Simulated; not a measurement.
# C6H11B: results and run times by method

C6H11B (SMILES BCC1CC=CC1) has 18 atoms, and is taken here as neutral and with spin multiplicity 1. A run at the r²SCAN-D4/def2-SVP level (153 basis functions) took 2.2 s, on 4 threads of an Arm Neoverse V1. Every run below took under ten seconds.

Neighbour distances: C–C 1.32 to 1.55 Å, B–C 1.57 Å, C–H 1.08 to 1.10 Å, B–H 1.17 Å. Single points, run with an electronic-structure code. Hardware for each run: 4 threads of an Arm Neoverse V1.

| Method | Basis | Energy (hartree) | Wall time | Notes |
| --- | --- | --- | --- | --- |
| r²SCAN-D4 | def2-SVP (153 functions) | −259.70154 | 2.2 s | no search from other starts |
| HF | STO-3G (46 functions) | −255.18904 | 0.20 s |  |

No cost ratio is given, since the runs differ in settings.

The r²SCAN-D4/def2-SVP run was launched with `dft run input.yaml --threads 4 --pin off --max-ram 7830MiB --events-out events.jsonl --progress --plain --runs-dir runs`.

Each time is the wall time of a single run on a shared host, where other jobs can slow it. The program was a development build of December 2026, and later builds may differ in speed. Unless noted, its times include a search for a lower state from other starts. Results belong to these settings; their convergence is not shown here.
